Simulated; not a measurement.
# AlBH2O: results and run times by method

AlBH2O has 5 atoms, and is taken here as neutral and with spin multiplicity 1. A run at the CCSD(T)/def2-TZVPP level (132 basis functions) took 3.7 s, on 2 threads of an Arm Neoverse V1. Every run below took under ten seconds.

Neighbour distances: Al–B 2.11 Å, B–O 1.20 Å, Al–H 1.58 Å. Single points, computed with an electronic-structure code. Settings: def2-TZVPP (132 functions). Hardware for each run: 2 threads of an Arm Neoverse V1.
- PBE-D4: 1.0 s; energy −343.51795 hartree
- r²SCAN-D4: 2.0 s; energy −343.69184 hartree
- B3LYP-D4: 1.2 s; energy −343.81324 hartree
- PBE0-D4: 1.2 s; energy −343.54186 hartree, HOMO–LUMO gap 6.48 eV
- ωB97M-V: 4.0 s; energy −343.72677 hartree
- CCSD(T) (7 frozen orbitals): 3.7 s; energy −343.14461 hartree, correlation energy −0.43500 hartree

At the same numerical settings on the same kind of machine, r²SCAN-D4 took about 2.0 times as long as PBE-D4, ωB97M-V about 4.0 times and CCSD(T) about 3.7 times.

The CCSD(T) run was launched with `dft run in.yaml --threads 2 --pin off --events-out ev --progress --plain --max-ram 4352MiB`.

Times are wall-clock times, each measured once on a host shared with other jobs, which makes it rough. The program was a development build of December 2026, and later builds may differ in speed. Unless noted, its times include a search for a lower state from other starts. The results hold for the settings shown, and need not be converged.
